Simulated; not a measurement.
# How long does r²SCAN take for Ta3Bi2O?

The system is a crystal of composition Ta3Bi2O. A run at the r²SCAN level (6 atoms, 14×14×14 k mesh) needed 55 s, on 1 thread of an AMD EPYC 9R45 (Zen 5). Every run below took under five minutes.

Cell: 6 atoms, space group I4/mmm, edges of 12.922 Å, angles of 165.9°, 165.9° and 20°, 21.32 Å³ per atom. Single points with forces and stress, run with an electronic-structure code. Settings: a 14×14×14 k mesh; no spin polarisation. Hardware for each run: 1 thread of an AMD EPYC 9R45 (Zen 5).

| Method | Basis | Gap (eV) | Pressure (GPa) | Largest force (eV/Å) | Wall time | Notes |
| --- | --- | --- | --- | --- | --- | --- |
| PBE | PAW, 420 eV | none | 0.0 | 0.006 | 2.5 min | also bands on a path, DOS, Bader charges and populations |
| r²SCAN | PAW, 500 eV | none | −2.5 | 0.207 | 55 s |  |

No ratio is drawn from the two times, since the runs differ in settings.

The r²SCAN run was launched with `dft run input.yaml --threads 1 --pin off --max-ram 2560MiB --backend cpu --events-out ev --progress --plain --runs-dir out`.

Times are wall-clock times, each measured once on a shared host, where other jobs can slow it. The program was a development build of December 2026, and later builds may differ in speed. Results belong to these settings; their convergence is not shown here.
